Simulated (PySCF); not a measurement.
# Timings for C5H8Si: PBE, B3LYP and more

C5H8Si (SMILES C#CC=C[SiH2]C) has 14 atoms, and is taken here as neutral and with spin multiplicity 1. An NMR calculation at the B3LYP/pcSseg-1 level (149 basis functions) needed 16 s in PySCF, on 1 thread of an Arm Neoverse V1. Every run below took under a minute.

Neighbour distances: Si–C 1.87 to 1.88 Å, C–C 1.21 to 1.42 Å, Si–H 1.50 Å, C–H 1.07 to 1.10 Å. NMR calculations, computed with PySCF 2.14.0 (with in-house routines). Settings: pcSseg-1 (149 functions); density fitting. Each run used 1 thread of an Arm Neoverse V1.

| Method | Mean C shielding (ppm) | Mean H shielding (ppm) | HOMO–LUMO gap (eV) | Wall time |
| --- | --- | --- | --- | --- |
| OPBE | 98.3 | 27.98 | 3.99 | 23 s |
| PBE | 89.7 | 27.97 | 3.93 | 23 s |
| B3LYP | 88.4 | 28.23 | 5.46 | 16 s |
| PBE0 | 93.1 | 28.05 | 5.86 | 12 s |
| ωB97X-D | 93.3 | 28.20 | 9.36 | 16 s |

With matching settings and hardware, B3LYP took about 0.70 times as long as PBE. A ratio under one can come from fewer iterations or a quieter host. No ratio to PBE is drawn for PBE0 or ωB97X-D, because of possibly different loads on the hosts.

Each time is the wall time of a single run on a shared host, where other jobs can slow it. Results belong to these settings; their convergence is not shown here.
